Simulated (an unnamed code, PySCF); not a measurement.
# How long does CCSD(T) take for MoNH3SO2?

MoNH3SO2 (SMILES [NH2][Mo](=[O])([OH])=[S]) has 8 atoms, and is taken here as neutral and with spin multiplicity 1. A run at the CCSD(T)/def2-TZVPP level (233 basis functions) finished in 99 s in the unnamed code, on 4 threads of an Intel Xeon Platinum 8581C (Emerald Rapids).

Neighbour distances include: Mo–S 2.12 Å, Mo–O 1.67 to 1.87 Å, Mo–N 1.91 Å, O–H 0.96 Å. Single points, run with the unnamed code. Settings: core potential. Each run used 4 threads of an Intel Xeon Platinum 8581C (Emerald Rapids).

| Method | Basis | Energy (hartree) | Correlation energy (hartree) | HOMO–LUMO gap (eV) | Dipole (D) | Wall time | Notes |
| --- | --- | --- | --- | --- | --- | --- | --- |
| LDA | def2-TZVPP (233 functions) | −670.71036 | – | 2.96 | – | 0.95 s |  |
| revPBE-D4 | def2-TZVPP (233 functions) | −673.65121 | – | 2.97 | – | 1.1 s |  |
| B97M-V | def2-TZVPP (233 functions) | −673.53894 | – | 3.39 | – | 3.9 s |  |
| r²SCAN-D4 | def2-TZVPP (233 functions) | −673.61361 | – | 3.28 | 3.54 | 2.5 s | also forces |
| HSE06-D4 | def2-TZVPP (233 functions) | −673.29333 | – | 4.12 | – | 1.9 s |  |
| LC-ωPBE | def2-TZVPP (233 functions) | −673.42802 | – | 9.57 | – | 1.7 s |  |
| PBE0-D4 | def2-TZVPP (233 functions) | −673.31023 | – | 4.89 | – | 1.9 s |  |
| PBE-QIDH | def2-TZVPP (233 functions) | −673.13158 | – | – | – | 3.5 s | 8 frozen orbitals |
| MP2 | def2-QZVPP (412 functions) | −672.80314 | −1.61203 | – | – | 11 s | 8 frozen orbitals |
| RPA@PBE | def2-TZVPP (233 functions) | −673.21313 | −2.13290 | – | – | 3.2 s | 8 frozen orbitals |
| CCSD(T) | def2-TZVPP (233 functions) | −672.67864 | −1.51344 | – | – | 99 s | 8 frozen orbitals |

On like hardware and at like settings, PBE-QIDH/def2-TZVPP took about 3.1 times as long as revPBE-D4/def2-TZVPP, RPA@PBE/def2-TZVPP about 2.8 times and CCSD(T)/def2-TZVPP about 86 times. No ratio to revPBE-D4/def2-TZVPP is drawn for r²SCAN-D4/def2-TZVPP or MP2/def2-QZVPP, since the runs differ in settings.

The geometry is the same as above. Single points with forces, computed with PySCF 2.14.0. Settings: def2-SVP (106 functions); core potential. Each run used 1 thread of an Intel Xeon at 2.7 GHz.

| Method | Energy (hartree) | Correlation energy (hartree) | HOMO–LUMO gap (eV) | Dipole (D) | Notes |
| --- | --- | --- | --- | --- | --- |
| SVWN5 | −670.30883 | – | 3.02 | 3.71 |  |
| HF | −670.73166 | – | 10.95 | 3.91 |  |
| B3LYP | −673.30126 | – | 4.50 | 3.64 |  |
| MP2 | −671.88125 | −1.14959 | – | – | 8 frozen orbitals |

The CCSD(T)/def2-TZVPP run was launched with `dft run in.yaml --threads 4 --pin off --events-out ev --progress --plain --max-ram 10444MiB`.

Each time is the wall time of a single run on a shared host, where other jobs can slow it. The unnamed code was a development build of December 2026, and later builds may differ in speed. Unless noted, its times include a search for a lower state from other starts. The results hold for the settings shown, and need not be converged.
